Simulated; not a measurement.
# CH3InO: results and run times by method

CH3InO has 6 atoms, and is taken here as neutral and with spin multiplicity 1. A run at the CCSD(T)/def2-TZVPP level (154 basis functions) finished in 52 s, on 2 threads of an Intel Xeon at 2.5 GHz. Every run below took under a minute.

Neighbour distances: C–O 1.12 Å, In–H 1.86 Å, H–H 0.75 Å. No bond of normal length joins CO, InH and H2, which come within 2.43 Å. Single points, computed with an electronic-structure code. Settings: def2-TZVPP (154 functions); core potential. Each run used 2 threads of an Intel Xeon at 2.5 GHz.
- PBE-D4: 3.8 s; energy −305.12887 hartree
- r²SCAN-D4: 7.0 s; energy −305.26075 hartree
- B3LYP-D4: 4.5 s; energy −305.34218 hartree
- PBE0-D4: 4.5 s; energy −305.12209 hartree, HOMO–LUMO gap 4.04 eV
- ωB97M-V: 11 s; energy −305.16336 hartree
- CCSD(T) (6 frozen orbitals): 52 s; energy −304.39846 hartree, correlation energy −0.70873 hartree

At the same numerical settings on the same kind of machine, r²SCAN-D4 took about 1.9 times as long as PBE-D4, ωB97M-V about 2.9 times and CCSD(T) about 14 times.

The CCSD(T) run was launched with `dft run in.yaml --threads 2 --pin off --events-out ev --progress --plain --max-ram 4352MiB`.

Times are wall-clock times, each measured once on a host shared with other jobs, which makes it rough. The program was a development build of December 2026, and later builds may differ in speed. Unless noted, its times include a search for a lower state from other starts. The results hold for the settings shown, and need not be converged.
